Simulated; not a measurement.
# MgSiH2 at 10 levels of theory: results, times and hardware

MgSiH2 has 4 atoms, and is taken here as neutral and with spin multiplicity 3, which need not be its ground state. A run at the CCSD(T)/def2-QZVPP level (193 basis functions) needed 28 s, on 4 threads of an Arm Neoverse V1.

Neighbour distances: Mg–Si 2.52 Å, Si–H 1.54 Å. Single points, run with an electronic-structure code. Settings: unrestricted.

| Method | Basis | Energy (hartree) | Correlation energy (hartree) | Wall time | Hardware | Notes |
| --- | --- | --- | --- | --- | --- | --- |
| BLYP | def2-QZVPP (193 functions) | −490.68680 | – | 23 s | 1 thread, Arm Neoverse V1 |  |
| PBE | def2-QZVPP (193 functions) | −490.41036 | – | 21 s | 1 thread, Arm Neoverse V1 |  |
| B97M-V | def2-QZVPP (193 functions) | −490.56665 | – | 1.7 min | 1 thread, Arm Neoverse V1 |  |
| r²SCAN | def2-QZVPP (193 functions) | −490.63383 | – | 22 s | 1 thread, Arm Neoverse V1 |  |
| HF | def2-QZVPP (193 functions) | −489.64001 | – | 16 s | 1 thread, Arm Neoverse V1 |  |
| B3LYP | def2-QZVPP (193 functions) | −490.72752 | – | 11 s | 1 thread, Arm Neoverse V1 |  |
| PBE0 | def2-QZVPP (193 functions) | −490.45637 | – | 11 s | 1 thread, Arm Neoverse V1 |  |
| ωB97M-V | def2-QZVPP (193 functions) | −490.63323 | – | 54 s | 1 thread, Arm Neoverse V1 |  |
| B2PLYP | def2-QZVPP (193 functions) | −490.44443 | – | 16 s | 1 thread, Arm Neoverse V1 | 10 frozen orbitals |
| CCSD(T) | def2-TZVPP (102 functions) | −489.78554 | −0.16284 | 9.0 s | 1 × NVIDIA H100 + 2 threads, AMD EPYC 7R13 (Zen 3) | 10 frozen orbitals |
| CCSD(T) | def2-QZVPP (193 functions) | −489.81142 | −0.17139 | 28 s | 4 threads, Arm Neoverse V1 | 10 frozen orbitals |

No ratio to PBE/def2-QZVPP is drawn for the higher levels, because of different hardware or settings or searches for a lower state. A busy host probably lengthened the run of CCSD(T)/def2-TZVPP.

The CCSD(T)/def2-QZVPP run was launched with `dft run in.yaml --threads 4 --pin off --events-out ev --progress --plain --max-ram 9574MiB`.

Each time is the wall time of a single run on a shared host, where other jobs can slow it. Other jobs may have used the GPU too. The times of the program are those of a development build of December 2026. Unless noted, its times include a search for a lower state from other starts. Results belong to these settings; their convergence is not shown here.
